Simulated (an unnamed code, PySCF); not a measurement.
# The cost of calculations on C7H5ClO2

C7H5ClO2 (SMILES O=C(O)c1cccc(Cl)c1) has 15 atoms, and is taken here as neutral and with spin multiplicity 1. A run at the CCSD(T)/cc-pVDZ level (160 basis functions) needed 89 s in the unnamed code, on 4 threads of an Arm Neoverse V2.

Neighbour distances include: C–Cl 1.74 Å, C–O 1.21 to 1.35 Å, C–C 1.39 to 1.49 Å, O–H 0.97 Å. Single points, run with the unnamed code. Each run used 4 threads of an Arm Neoverse V2.

| Method | Basis | Energy (hartree) | Dipole (D) | Wall time | Notes |
| --- | --- | --- | --- | --- | --- |
| PBE-D4 | def2-TZVPP | −879.94524 | 0.51 | 6.4 s | also forces |
| r²SCAN-D4 | def2-TZVPP | −880.35940 | 0.53 | 12 s | also forces |
| B3LYP-D4 | def2-TZVPP | −880.65164 | 0.59 | 14 s | also forces |
| PBE0-D4 | def2-TZVPP | −879.99314 | 0.54 | 13 s | also forces |
| ωB97M-V | def2-TZVPP | −880.45018 | 0.50 | 30 s | also forces |
| B2PLYP | def2-TZVPP | −880.15062 | – | 20 s |  |
| MP2 | cc-pVTZ (365 functions) | −879.15055 | – | 13 s |  |
| CCSD(T) | cc-pVDZ (160 functions) | −878.78658 | – | 89 s |  |

At the same numerical settings on the same kind of machine, r²SCAN-D4/def2-TZVPP took about 1.9 times as long as PBE-D4/def2-TZVPP, and ωB97M-V/def2-TZVPP about 4.7 times. No ratio to PBE-D4/def2-TZVPP is drawn for B2PLYP/def2-TZVPP, MP2/cc-pVTZ or CCSD(T)/cc-pVDZ, since the runs differ in settings.

Another geometry was used too. Neighbour distances include: C–Cl 1.73 Å, C–O 1.20 to 1.34 Å, C–C 1.38 to 1.48 Å, O–H 0.97 Å. Single points, run with PySCF 2.14.0. Settings: def2-SVP (169 functions). Hardware for each run: 1 thread of an Intel Xeon at 2.7 GHz.

| Method | Energy (hartree) | HOMO–LUMO gap (eV) | Dipole (D) |
| --- | --- | --- | --- |
| PBE | −879.29813 | 3.86 | 2.49 |
| r²SCAN | −879.71858 | 4.17 | 2.70 |
| PBE0 | −879.35468 | 5.77 | 2.69 |

The CCSD(T)/cc-pVDZ run was launched with `dft run input.yaml --threads 4 --pin off --max-ram 11264MiB --backend cpu --events-out ev --progress --plain --runs-dir out`.

Each time is the wall time of a single run on a host shared with other jobs, which makes it rough. The unnamed code was a development build of December 2026, and later builds may differ in speed. Unless noted, its times include a search for a lower state from other starts. Results belong to these settings; their convergence is not shown here.
